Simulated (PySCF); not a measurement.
# C4H8GeS at 2 levels of theory: results, times and hardware

C4H8GeS (SMILES CC#[C][GeH2][S]C) has 14 atoms, and is taken here as neutral and with spin multiplicity 1. A TDDFT calculation at the PBE0/def2-SVPD level (209 basis functions) needed 30 s in PySCF, on 1 thread of an Arm Neoverse V2. Every run below took under a minute.

Neighbour distances include: Ge–S 2.21 Å, Ge–C 1.90 Å, C–S 1.83 Å, C–C 1.21 to 1.45 Å. TDDFT calculations with polarisability, computed with PySCF 2.14.0 (with in-house routines). Settings: density fitting. Hardware for each run: 1 thread of an Arm Neoverse V2.

| Method | Basis | Lowest singlet excitation (eV) | HOMO–LUMO gap (eV) | Wall time | Notes |
| --- | --- | --- | --- | --- | --- |
| PBE | 6-311G** (190 functions) | 4.60 | 4.45 | 33 s | 6 singlets; Tamm–Dancoff; also fields on a grid |
| PBE0 | def2-SVPD (209 functions) | 5.13 | 6.47 | 30 s | 6 singlets and 2 triplets |

No ratio is drawn from the two times, since the runs differ in settings.

Times are wall-clock times, each measured once on a shared host, where other jobs can slow it. Results belong to these settings; their convergence is not shown here.
